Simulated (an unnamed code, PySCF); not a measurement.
# The cost of calculations on C4H10S2

C4H10S2 (SMILES CC(S)CCS) has 16 atoms, and is taken here as neutral and with spin multiplicity 1. A run at the CCSD(T)/def2-SVP level (142 basis functions) needed 23 s in the unnamed code, on 4 threads of an Arm Neoverse V1.

Neighbour distances: C–S 1.84 to 1.85 Å, C–C 1.53 Å, S–H 1.35 Å, C–H 1.10 to 1.11 Å. Single points, run with the unnamed code. Each one ran with 4 threads of an Arm Neoverse V1.

| Method | Basis | Energy (hartree) | Correlation energy (hartree) | Wall time | Notes |
| --- | --- | --- | --- | --- | --- |
| MP2 | def2-TZVPP (348 functions) | −953.49889 | −1.06386 | 9.3 s | 14 frozen orbitals |
| CCSD(T) | def2-SVP (142 functions) | −952.94697 | −0.95794 | 23 s | 14 frozen orbitals |

No cost ratio is given, since the runs differ in settings.

Another geometry was used too. Neighbour distances: C–S 1.83 to 1.84 Å, C–C 1.52 to 1.53 Å, S–H 1.33 Å, C–H 1.09 Å. NMR calculation, run with PySCF 2.14.0 (with in-house routines). Settings: pcSseg-1 (166 functions); density fitting; continuum solvent, chloroform; KT3. Result: mean C shielding 145.9 ppm, mean H shielding 29.75 ppm, HOMO–LUMO gap 5.47 eV.

Another geometry was used too. Neighbour distances: C–S 1.82 to 1.84 Å, C–C 1.52 to 1.53 Å, S–H 1.33 Å, C–H 1.09 Å. Single point, run with the unnamed code. Settings: def2-SVP (142 functions); no search from other starts. r²SCAN-D4 took 2.3 s on 4 threads of an Arm Neoverse V1. Result: energy −954.31153 hartree.

The CCSD(T)/def2-SVP run was launched with `dft run input.yaml --threads 4 --pin off --max-ram 8700MiB --events-out events.jsonl --progress --plain --runs-dir runs`.

Times are wall-clock times, each measured once on a shared host, where other jobs can slow it. The times of the unnamed code are those of a development build of December 2026. Unless noted, its times include a search for a lower state from other starts. The results hold for the settings shown, and need not be converged.
